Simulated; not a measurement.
# CHBCl2F2: results and run times by method

CHBCl2F2 (SMILES FBC(F)(Cl)Cl) has 7 atoms, and is taken here as neutral and with spin multiplicity 1. A run at the r²SCAN-D4/def2-SVP level (97 basis functions) needed 1.5 s, on 1 thread of an Intel Xeon 6975P-C (Granite Rapids). Every run below took under ten seconds.

Neighbour distances include: C–Cl 1.79 to 1.80 Å, C–F 1.35 Å, B–F 1.30 Å, B–C 1.61 Å. Single points, computed with an electronic-structure code. Hardware for each run: 1 thread of an Intel Xeon 6975P-C (Granite Rapids).
- r²SCAN-D4 (def2-SVP, 97 functions; no search from other starts): 1.5 s; energy −1183.00882 hartree, HOMO–LUMO gap 5.56 eV
- HF (STO-3G, 39 functions): 0.20 s; energy −1167.64204 hartree

No ratio is drawn from the two times, since the runs differ in settings.

The r²SCAN-D4/def2-SVP run was launched with `dft run input.yaml --threads 1 --pin off --max-ram 2610MiB --events-out events.jsonl --progress --plain --runs-dir runs`.

Each time is the wall time of a single run on a host shared with other jobs, which makes it rough. The program was a development build of December 2026, and later builds may differ in speed. Unless noted, its times include a search for a lower state from other starts. The results hold for the settings shown, and need not be converged.
